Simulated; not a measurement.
# Fe2F6: results and run times by method

Fe2F6 has 8 atoms, and is taken here as neutral and with spin multiplicity 1. A run at the MP2/def2-TZVP level (276 basis functions) needed 63 s, on 4 threads of an Intel Xeon 6975P-C (Granite Rapids), building on an earlier run. Every run below took under five minutes.

Neighbour distances: Fe–Fe 2.33 Å, Fe–F 1.71 to 2.01 Å. Single points, run with an electronic-structure code. Settings: no search from other starts. Hardware for each run: 4 threads of an Intel Xeon 6975P-C (Granite Rapids).

| Method | Basis | Energy (hartree) | Correlation energy (hartree) | HOMO–LUMO gap (eV) | Dipole (D) | Wall time | Notes |
| --- | --- | --- | --- | --- | --- | --- | --- |
| BLYP-D4 | def2-TZVP (276 functions) | −3126.99514 | – | 0.05 | – | 3.3 s | started from an earlier run |
| PBE-D4 | def2-TZVP (276 functions) | −3125.84994 | – | 0.01 | 2.76 | 3.8 s | started from an earlier run; also forces |
| r²SCAN-D4 | def2-TZVP (276 functions) | −3126.57419 | – | 0.23 | – | 4.9 s | started from an earlier run |
| HF | cc-pVTZ-DK (316 functions) | −3139.79772 | – | – | 4.14 | 25 s | also forces |
| PBE0-D4 | def2-TZVP (276 functions) | −3125.73770 | – | 2.43 | – | 10 s | started from an earlier run |
| r²SCANh-D4 | def2-TZVP (276 functions) | −3126.46136 | – | 1.23 | – | 9.5 s | started from an earlier run |
| ωB97X-V | def2-TZVP (276 functions) | −3126.24566 | – | 6.54 | – | 48 s | started from an earlier run |
| MP2 | def2-TZVP (276 functions) | −3124.08068 | −2.64484 | – | – | 63 s | 16 frozen orbitals; started from an earlier run |

No ratio to PBE-D4/def2-TZVP is drawn for the higher levels, since the runs differ in settings.

The MP2/def2-TZVP run was launched with `dft run in.yaml --threads 4 --pin off --events-out ev --progress --plain --max-ram 4787MiB`.

Times are wall-clock times, each measured once on a shared host, where other jobs can slow it. The program was a development build of December 2026, and later builds may differ in speed. Results belong to these settings; their convergence is not shown here.
